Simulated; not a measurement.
# Timings for SiPO: PBE, CCSD(T) and more

SiPO has 3 atoms, and is taken here as neutral and with spin multiplicity 4, which need not be its ground state. A run at the CCSD(T)/def2-QZVPP level (197 basis functions) needed 27 s, on 4 threads of an Arm Neoverse V2. Every run below took under a minute.

Neighbour distances: P–O 1.62 Å, Si–O 1.63 Å. Single points, run with an electronic-structure code.

| Method | Basis | Energy (hartree) | Correlation energy (hartree) | Wall time | Hardware | Notes |
| --- | --- | --- | --- | --- | --- | --- |
| LDA | cc-pVDZ (50 functions) | −703.01963 | – | 1.5 s | 1 thread, Arm Neoverse V1 | unrestricted |
| PBE | cc-pVDZ (50 functions) | −705.59522 | – | 2.0 s | 1 thread, Arm Neoverse V1 | unrestricted |
| r²SCAN | cc-pVDZ (50 functions) | −705.88647 | – | 4.5 s | 1 thread, Arm Neoverse V1 | unrestricted |
| HF | cc-pVDZ (50 functions) | −704.49355 | – | 0.75 s | 1 thread, Arm Neoverse V1 | unrestricted |
| HSE06 | cc-pVDZ (50 functions) | −705.63060 | – | 3.0 s | 1 thread, Arm Neoverse V1 | unrestricted |
| PBE0 | cc-pVDZ (50 functions) | −705.64666 | – | 2.0 s | 1 thread, Arm Neoverse V1 | unrestricted |
| ωB97M-V | cc-pVDZ (50 functions) | −705.92290 | – | 8.5 s | 1 thread, Arm Neoverse V1 | unrestricted |
| B2PLYP | cc-pVDZ (50 functions) | −705.66292 | – | 2.6 s | 1 thread, Arm Neoverse V1 | 11 frozen orbitals; unrestricted |
| RPA@PBE | cc-pVDZ (50 functions) | −704.99135 | −0.53430 | 2.8 s | 1 thread, Arm Neoverse V1 | 11 frozen orbitals; unrestricted |
| SC-NEVPT2(5,5) | cc-pVDZ (50 functions) | −704.80743 | – | 3.5 s | 1 thread, Arm Neoverse V1 | frozen core; restricted open-shell; also forces |
| CCSD(T) | cc-pVDZ (50 functions) | −704.84519 | −0.35163 | 3.3 s | 1 thread, Arm Neoverse V1 | 11 frozen orbitals; unrestricted |
| CCSD(T) | def2-TZVPP (115 functions) | −705.00178 | −0.44675 | 7.5 s | 1 × NVIDIA H100 + 2 threads, AMD EPYC 7R13 (Zen 3) | 11 frozen orbitals; unrestricted |
| CCSD(T) | def2-QZVPP (197 functions) | −705.05562 | −0.47781 | 27 s | 4 threads, Arm Neoverse V2 | 11 frozen orbitals; unrestricted |
| CCSDT(Q) | cc-pVDZ (50 functions) | −704.84716 | −0.35360 | 42 s | 1 thread, Arm Neoverse V1 | 11 frozen orbitals; unrestricted |

No ratio to PBE/cc-pVDZ is drawn for the higher levels, because of different hardware or settings or searches for a lower state. CCSDT(Q)/cc-pVDZ lies 1.97 millihartree below CCSD(T)/cc-pVDZ.

The CCSD(T)/def2-QZVPP run was launched with `dft run in.yaml --threads 4 --pin off --events-out ev --progress --plain --max-ram 9574MiB`.

Each time is the wall time of a single run on a host shared with other jobs, which makes it rough. Other jobs may have used the GPU too. The program was a development build of December 2026, and later builds may differ in speed. Unless noted, its times include a search for a lower state from other starts. The results hold for the settings shown, and need not be converged.
